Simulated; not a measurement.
# LiZr31O64: results and run times by method

The system is a supercell of composition LiZr31O64 with a charge of −1 per cell. A relaxation of the atoms at the HSE06 level (96 atoms, 1×1×1 shifted k mesh) took 7.3 min, on one NVIDIA GB300 GPU and 8 threads of an Arm Neoverse V2. Every run below took under ten minutes.

Starting cell: 96 atoms, edges of 10.256, 10.423 and 10.590 Å, angles of 90°, 99.6° and 90°, 11.63 Å³ per atom. Relaxation of the atoms, computed with an electronic-structure code. Further output: populations and analysis of states. Settings: plane waves to 420 eV with PAW; a 1×1×1 shifted k mesh; spin-polarised; symmetry off. HSE06 took 7.3 min on one NVIDIA GB300 GPU and 8 threads of an Arm Neoverse V2. Result: gap 2.28 eV, net moment 2.00 μB.

Starting cell: 96 atoms, edges of 10.256, 10.423 and 10.590 Å, angles of 90°, 99.6° and 90°, 11.63 Å³ per atom. Its atoms' positions may differ from those above. Relaxation of the atoms, run with an electronic-structure code. Further output: populations. Settings: plane waves to 420 eV with PAW; a 1×1×1 shifted k mesh; no spin polarisation; symmetry off. PBEsol took 12 s on one NVIDIA GB300 GPU and 8 threads of an Arm Neoverse V2. Result: gap 0.06 eV.

The HSE06 run was launched with `dft run in.yaml --threads 8 --pin off --max-ram 118750MiB --runs-dir r --events-out ev --progress --plain --backend cuda --devices 0,`.

Each time is the wall time of a single run on a shared host, where other jobs can slow it. Other jobs may have used the GPU too. The times of the program are those of a development build of December 2026. With spin, its times can include a search for a lower state. Gaps lie between the cell's highest filled and lowest empty level on the k mesh. Results belong to these settings; their convergence is not shown here.
